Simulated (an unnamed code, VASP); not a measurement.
How long does HSE06 take for Ga16N16O?

The system is a supercell of composition Ga16N16O. A run at the HSE06 level (33 atoms, 1×1×1 shifted k mesh) finished in 17 s in the unnamed code, on 8 threads of an AMD EPYC 9R45 (Zen 5).

Cell: 33 atoms, edges of 6.437, 6.437 and 10.487 Å, angles of 90°, 90° and 120°, 11.40 Å³ per atom. Single points with forces, computed with the unnamed code. Settings: no spin polarisation. Each run used 8 threads of an AMD EPYC 9R45 (Zen 5).

Method  Basis                         k mesh         Gap (eV)  Largest force (eV/Å)  Wall time
LDA     PAW (an earlier set), 420 eV  1×1×1 shifted  2.81      0.484                 1.1 s
PBE     PAW (an earlier set), 420 eV  2×2×2 shifted  2.73      0.252                 2.7 s
r²SCAN  PAW (an earlier set), 500 eV  1×1×1 shifted  3.17      0.358                 2.2 s
HSE06   PAW (an earlier set), 420 eV  1×1×1 shifted  4.42      0.401                 17 s

With matching settings and hardware, HSE06 took about 15 times as long as LDA. No ratio to LDA is drawn for r²SCAN, since the runs differ in settings. The gap is 1.61 eV wider with HSE06 than with LDA. At one k point in this cell, the results of HSE06 may be off.

Cell: 33 atoms, edges of 6.437, 6.437 and 10.487 Å, angles of 90°, 90° and 120°, 11.40 Å³ per atom. Its atoms' positions may differ from those above. Single points with forces and stress, run with VASP 6.6.1. Settings: plane waves to 520 eV with PAW (Ga_d, N, O); a 1×1×1 k mesh; no spin polarisation.

Method  Gap (eV)  Pressure (GPa)  Largest force (eV/Å)  Notes
PBE     1.64      5.9             0.116
PBE0    3.86      −1.2            0.555                 PRECFOCK = Fast; also fields on a grid

The gap is 2.22 eV wider with PBE0 than with PBE.

The HSE06 run was launched with:
    dft run input.yaml --threads 8 --pin off --max-ram 19783MiB --backend cpu --events-out ev --progress --plain --runs-dir out

Each time is the wall time of a single run on a shared host, where other jobs can slow it. The times of the unnamed code are those of a development build of December 2026. Gaps lie between the cell's highest filled and lowest empty level on the k mesh. The 1×1×1 mesh is coarse, and a denser one would cost more. Results belong to these settings; their convergence is not shown here.
